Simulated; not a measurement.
# The cost of calculations on CuSi3HF

CuSi3HF (SMILES F[SiH+][Cu-][Si]#[Si]) has 6 atoms, and is taken here as neutral and with spin multiplicity 2. A run at the r²SCAN-D4/def2-SVP level (104 basis functions) took 5.1 s, on 2 threads of an Intel Xeon Platinum 8375C (Ice Lake).

Neighbour distances: Cu–Si 2.28 Å, Si–Si 2.18 Å, Si–F 1.66 Å, Si–H 1.48 Å. Single points, run with an electronic-structure code. Settings: unrestricted. Each one ran with 2 threads of an Intel Xeon Platinum 8375C (Ice Lake).

| Method | Basis | Energy (hartree) | Wall time | Notes |
| --- | --- | --- | --- | --- |
| r²SCAN-D4 | def2-SVP (104 functions) | −2608.66331 | 5.1 s | no search from other starts |
| HF | STO-3G (51 functions) | −2575.81543 | 44 s |  |

No ratio is drawn from the two times, since the runs differ in settings. ⟨S²⟩ of the unrestricted determinant reaches 3.08, against 0.75 for a pure spin state.

The r²SCAN-D4/def2-SVP run was launched with `dft run input.yaml --threads 2 --pin off --max-ram 4350MiB --events-out events.jsonl --progress --plain --runs-dir runs`.

Each time is the wall time of a single run on a shared host, where other jobs can slow it. The program was a development build of December 2026, and later builds may differ in speed. Unless noted, its times include a search for a lower state from other starts. Results belong to these settings; their convergence is not shown here.
